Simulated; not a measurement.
What PBEsol and r²SCAN cost for K2SnBr6

The system is a crystal of composition K2SnBr6. A relaxation of cell and atoms at the r²SCAN+rVV10 level (9 atoms, 6×6×6 k mesh) finished in 1.8 min, on 4 threads of an Arm Neoverse V1. Every run below took under five minutes.

Starting cell: 9 atoms, space group P-31m, edges of 7.595, 7.595 and 6.509 Å, angles of 90°, 90° and 120°, 36.13 Å³ per atom. Relaxation of cell and atoms, computed with an electronic-structure code. Settings: plane waves to 500 eV with PAW; a 6×6×6 k mesh; no spin polarisation. r²SCAN+rVV10 took 1.8 min on 4 threads of an Arm Neoverse V1. Result: relaxed volume 35.44 Å³/atom, gap 2.11 eV.

Starting cell: 9 atoms, space group P-31m, edges of 7.188, 7.188 and 6.745 Å, angles of 90°, 90° and 120°, 33.53 Å³ per atom. Relaxation of cell and atoms, run with an electronic-structure code. Further output: fields on a grid. Settings: plane waves to 420 eV with PAW; a 6×6×4 k mesh; no spin polarisation. PBEsol took 52 s on 4 threads of an Arm Neoverse V1. Result: relaxed volume 36.13 Å³/atom, gap 1.63 eV.

The r²SCAN+rVV10 run was launched with:
    dft run input.yaml --threads 4 --pin off --max-ram 4608MiB --backend cpu --events-out ev --progress --plain --runs-dir out

Times are wall-clock times, each measured once on a host shared with other jobs, which makes it rough. The times of the program are those of a development build of December 2026. Gaps are read on the k mesh, which can miss the band edges. Results belong to these settings; their convergence is not shown here.
